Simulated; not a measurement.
# How long does PBE0 take for C4H2F2Ti?

C4H2F2Ti has 9 atoms, and is taken here as neutral and with spin multiplicity 3, which need not be its ground state. A run at the PBE0/def2-SVPD level (176 basis functions) finished in 96 s, on 2 threads of an Intel Xeon Platinum 8488C (Sapphire Rapids). Every run below took under five minutes.

Neighbour distances: Ti–F 1.75 Å, Ti–C 2.11 to 2.12 Å, C–C 1.30 to 1.33 Å, C–H 1.09 Å. Single point, run with an electronic-structure code. Settings: def2-SVPD (176 functions); unrestricted. PBE0 took 96 s on 2 threads of an Intel Xeon Platinum 8488C (Sapphire Rapids). Result: energy −1201.79651 hartree.

Another geometry was used too. Neighbour distances: Ti–F 1.72 Å, Ti–C 2.12 to 2.17 Å, C–C 1.29 to 1.35 Å, C–H 1.08 Å. Single point, run with an electronic-structure code. Settings: def2-SVP (125 functions); unrestricted; no search from other starts. r²SCAN-D4 took 9.6 s on 2 threads of an Intel Xeon Platinum 8488C (Sapphire Rapids). Result: energy −1202.16324 hartree.

The PBE0/def2-SVPD run was launched with `dft run input.yaml --threads 2 --pin off --max-ram 5220MiB --events-out events.jsonl --progress --plain --runs-dir runs`.

Times are wall-clock times, each measured once on a shared host, where other jobs can slow it. The program was a development build of December 2026, and later builds may differ in speed. Unless noted, its times include a search for a lower state from other starts. The results hold for the settings shown, and need not be converged.
